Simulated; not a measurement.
# Timings for Al2H6O6: PBE, PBE0 and more

Al2H6O6 has 14 atoms, and is taken here as neutral and with spin multiplicity 3, which need not be its ground state. A run at the PBE0-D4/def2-TZVP level (296 basis functions) took 22 s, on 4 threads of an Intel Xeon Platinum 8259CL (Cascade Lake). Every run below took under a minute.

Neighbour distances include: Al–Al 2.83 Å, Al–O 1.70 to 1.88 Å, O–O 1.45 Å, Al–H 1.58 Å. Single points, computed with an electronic-structure code. Settings: def2-TZVP (296 functions); unrestricted; no search from other starts. Each one ran with 4 threads of an Intel Xeon Platinum 8259CL (Cascade Lake).

| Method | Energy (hartree) | Wall time | Notes |
| --- | --- | --- | --- |
| PBE-D4 | −939.40591 | 8.5 s | started from an earlier run |
| r²SCAN-D4 | −939.88835 | 16 s | started from an earlier run |
| PBE0-D4 | −939.43744 | 22 s |  |

No ratio to PBE-D4 is drawn for r²SCAN-D4 or PBE0-D4, because of different settings or a start from an earlier run.

The PBE0-D4 run was launched with `dft run in.yaml --threads 4 --pin off --events-out ev --progress --plain --max-ram 8704MiB`.

Times are wall-clock times, each measured once on a host shared with other jobs, which makes it rough. The program was a development build of December 2026, and later builds may differ in speed. The results hold for the settings shown, and need not be converged.
